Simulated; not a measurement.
FeI2 at 5 levels of theory: results, times and hardware

FeI2 has 3 atoms, and is taken here as neutral and with spin multiplicity 1. A run at the PBE0-D4/def2-TZVP level (145 basis functions) took 11 s, on 4 threads of an Intel Xeon Platinum 8175M (Skylake), building on an earlier run. Every run below took under a minute.

Neighbour distances: I–I 3.09 Å, Fe–I 2.31 Å. Single points, run with an electronic-structure code. Settings: def2-TZVP (145 functions); no search from other starts; core potential; started from an earlier run. Each one ran with 4 threads of an Intel Xeon Platinum 8175M (Skylake).

Method      Energy (hartree)  HOMO–LUMO gap (eV)  Dipole (D)  Wall time  Notes
LDA         −1855.77904       –                   –           3.5 s
PBE-D4      −1858.80764       –                   5.82        6.0 s      also forces
r²SCAN-D4   −1859.24850       0.27                –           21 s
PBE0-D4     −1858.82122       2.24                –           11 s
r²SCANh-D4  −1859.19747       1.37                –           14 s

No ratio to PBE-D4 is drawn for r²SCAN-D4, PBE0-D4 or r²SCANh-D4, since the runs differ in settings.

The PBE0-D4 run was launched with:
    dft run in.yaml --threads 4 --pin off --events-out ev --progress --plain --max-ram 3916MiB

Each time is the wall time of a single run on a shared host, where other jobs can slow it. The times of the program are those of a development build of December 2026. The results hold for the settings shown, and need not be converged.
